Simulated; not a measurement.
# Timings for YCl3: PBE, HSE06 and more

The system is a crystal of composition YCl3. A run at the HSE06 level (8 atoms, 4×4×4 k mesh) needed 2.5 min, on one NVIDIA H100 GPU and 2 threads of an AMD EPYC 7R13 (Zen 3).

Cell: 8 atoms, space group C2/m, edges of 6.834, 6.834 and 6.331 Å, angles of 100.3°, 100.3° and 119.8°, 29.95 Å³ per atom. Single points with forces, stress and bands on a path, run with an electronic-structure code. Settings: a 4×4×4 k mesh; no spin polarisation.

| Method | Basis | Gap (eV) | Pressure (GPa) | Largest force (eV/Å) | Wall time | Hardware | Notes |
| --- | --- | --- | --- | --- | --- | --- | --- |
| PBE | PAW, 420 eV | 4.52 | 1.3 | 0.013 | 6.9 s | 2 threads, AMD EPYC 7R13 (Zen 3) |  |
| r²SCAN | PAW, 500 eV | 5.04 | 0.6 | 0.015 | 11 s | 2 threads, AMD EPYC 7R13 (Zen 3) |  |
| HSE06 | PAW, 420 eV | 5.91 | 0.7 | 0.116 | 2.5 min | 1 × NVIDIA H100 + 2 threads, AMD EPYC 7R13 (Zen 3) | also fields on a grid |
| PBE0 | PAW, 420 eV | 6.67 | 0.7 | 0.118 | 79 s | 1 × NVIDIA H100 + 2 threads, AMD EPYC 7R13 (Zen 3) |  |

No ratio to PBE is drawn for r²SCAN, HSE06 or PBE0, since the runs differ in hardware or settings. The gap is 1.39 eV wider with HSE06 than with PBE.

Starting cell: 8 atoms, space group C2/m, edges of 6.910, 6.910 and 6.583 Å, angles of 100°, 100° and 119.9°, 31.95 Å³ per atom. Relaxations of cell and atoms, computed with an electronic-structure code. Further output: fields on a grid. Settings: a 4×4×4 k mesh; no spin polarisation.

| Method | Basis | Relaxed volume (Å³/atom) | Gap (eV) | Wall time | Hardware |
| --- | --- | --- | --- | --- | --- |
| PBE | PAW (an earlier set), 420 eV | 36.05 | 5.01 | 28 s | 4 threads, AMD EPYC 7R13 (Zen 3) |
| r²SCAN | PAW, 500 eV | 32.07 | 5.30 | 25 s | 8 threads, Arm Neoverse V1 |

No cost ratio is given, since the runs differ in hardware and settings.

The r²SCAN (relaxation) run was launched with `dft run input.yaml --threads 8 --pin off --max-ram 16384MiB --backend cpu --events-out ev --progress --plain --runs-dir out`.

Each time is the wall time of a single run on a shared host, where other jobs can slow it. Other jobs may have used the GPU too. The times of the program are those of a development build of December 2026. Gaps are read on the k mesh, which can miss the band edges. The results hold for the settings shown, and need not be converged.
